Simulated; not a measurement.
# CHF3Li at 6 levels of theory: results, times and hardware

CHF3Li (SMILES FC(F)F.[Li+]) has 6 atoms, and is taken here with a charge of +1 and with spin multiplicity 1. A run at the CCSD(T)/def2-TZVPPD level (196 basis functions) needed 32 s, on 4 threads of an Intel Xeon Platinum 8259CL (Cascade Lake). Every run below took under a minute.

Neighbour distances: C–F 1.29 to 1.37 Å, C–H 1.09 Å. No bond of normal length joins Li and CHF3, which come within 3.88 Å. Single points, run with an electronic-structure code. Settings: def2-TZVPPD (196 functions). Each run used 4 threads of an Intel Xeon Platinum 8259CL (Cascade Lake).
- PBE-D4: 1.1 s; energy −345.33434 hartree
- r²SCAN-D4: 1.9 s; energy −345.54103 hartree
- B3LYP-D4: 1.6 s; energy −345.69226 hartree
- PBE0-D4: 1.5 s; energy −345.33818 hartree, HOMO–LUMO gap 8.67 eV
- ωB97M-V: 4.2 s; energy −345.59397 hartree
- CCSD(T) (4 frozen orbitals): 32 s; energy −345.15109 hartree, correlation energy −0.98328 hartree

At the same numerical settings on the same kind of machine, r²SCAN-D4 took about 1.8 times as long as PBE-D4, ωB97M-V about 4.0 times and CCSD(T) about 30 times.

The CCSD(T) run was launched with `dft run in.yaml --threads 4 --pin off --events-out ev --progress --plain --max-ram 9574MiB`.

Times are wall-clock times, each measured once on a host shared with other jobs, which makes it rough. The times of the program are those of a development build of December 2026. Unless noted, its times include a search for a lower state from other starts. Results belong to these settings; their convergence is not shown here.
